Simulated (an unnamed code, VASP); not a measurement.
WZnO4: results and run times by method

The system is a crystal of composition WZnO4. A relaxation of cell and atoms at the r²SCAN+rVV10 level (12 atoms, 6×6×6 k mesh) took 3.5 min in the unnamed code, on 4 threads of an Arm Neoverse V2.

Starting cell: 12 atoms, space group C2/c, edges of 7.391, 7.391 and 4.765 Å, angles of 106.7°, 106.7° and 128.7°, 12.65 Å³ per atom. Relaxation of cell and atoms, computed with the unnamed code. Further output: fields on a grid. Settings: plane waves to 500 eV with PAW; a 6×6×6 k mesh; no spin polarisation. r²SCAN+rVV10 took 3.5 min on 4 threads of an Arm Neoverse V2. Result: relaxed volume 11.77 Å³/atom, gap 3.54 eV.

The cell is the same as at the start above. Single point with forces and stress, run with VASP 6.6.1. Settings: plane waves to 600 eV with PAW (O, W_sv, Zn); a 6×6×6 k mesh; no spin polarisation; PBEsol. Result: gap 3.41 eV, pressure 1.8 GPa, largest force 0.386 eV/Å.

The r²SCAN+rVV10 run was launched with:
    dft run input.yaml --threads 4 --pin off --max-ram 4608MiB --backend cpu --events-out ev --progress --plain --runs-dir out

Times are wall-clock times, each measured once on a host shared with other jobs, which makes it rough. The times of the unnamed code are those of a development build of December 2026. Gaps are read on the k mesh, which can miss the band edges. Results belong to these settings; their convergence is not shown here.
